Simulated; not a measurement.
# Timings for C3H5F3Ge: SVWN5 and LC-ωPBE

C3H5F3Ge has 12 atoms, and is taken here with a charge of +1 and with spin multiplicity 2. A run at the LC-ωPBE/def2-SVP level (141 basis functions) needed 4.2 s, on 4 threads of an Arm Neoverse V2.

Neighbour distances: Ge–F 1.71 to 1.72 Å, Ge–C 1.93 Å, C–C 1.33 to 1.49 Å, C–H 1.08 to 1.09 Å. Single points with forces, run with an electronic-structure code. Settings: unrestricted. Each run used 4 threads of an Arm Neoverse V2.

| Method | Basis | Energy (hartree) | Wall time |
| --- | --- | --- | --- |
| SVWN5 | 6-31G (91 functions) | −2487.00635 | 1.9 s |
| LC-ωPBE | def2-SVP (141 functions) | −2492.48610 | 4.2 s |

No cost ratio is given, since the runs differ in settings.

The LC-ωPBE/def2-SVP run was launched with `dft run in.yaml --threads 4 --pin off --events-out ev --progress --plain --max-ram 11315MiB`.

Each time is the wall time of a single run on a host shared with other jobs, which makes it rough. The times of the program are those of a development build of December 2026. Unless noted, its times include a search for a lower state from other starts. The results hold for the settings shown, and need not be converged.
